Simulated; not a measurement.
What PBE and CCSD(T) cost for BH3S2O

BH3S2O has 7 atoms, and is taken here as neutral and with spin multiplicity 1. A run at the CCSD(T)/def2-TZVPP level (188 basis functions) needed 54 s, on 2 threads of an Arm Neoverse V1. Every run below took under a minute.

Neighbour distances: S–O 1.66 Å, B–S 1.70 to 1.80 Å, S–H 1.35 to 1.39 Å, O–H 0.97 Å. Single points, run with an electronic-structure code. Settings: def2-TZVPP (188 functions). Each run used 2 threads of an Arm Neoverse V1.

Method     Energy (hartree)  Correlation energy (hartree)  HOMO–LUMO gap (eV)  Wall time  Notes
PBE-D4     −897.78791        –                             –                   2.0 s
r²SCAN-D4  −898.12922        –                             –                   3.9 s
B3LYP-D4   −898.28059        –                             –                   2.9 s
PBE0-D4    −897.84410        –                             4.26                2.9 s
ωB97M-V    −898.14638        –                             –                   9.5 s
CCSD(T)    −897.08108        −0.78561                      –                   54 s       12 frozen orbitals

On like hardware and at like settings, r²SCAN-D4 took about 2.0 times as long as PBE-D4, ωB97M-V about 4.8 times and CCSD(T) about 27 times.

The CCSD(T) run was launched with:
    dft run in.yaml --threads 2 --pin off --events-out ev --progress --plain --max-ram 4352MiB

Each time is the wall time of a single run on a host shared with other jobs, which makes it rough. The program was a development build of December 2026, and later builds may differ in speed. Unless noted, its times include a search for a lower state from other starts. Results belong to these settings; their convergence is not shown here.
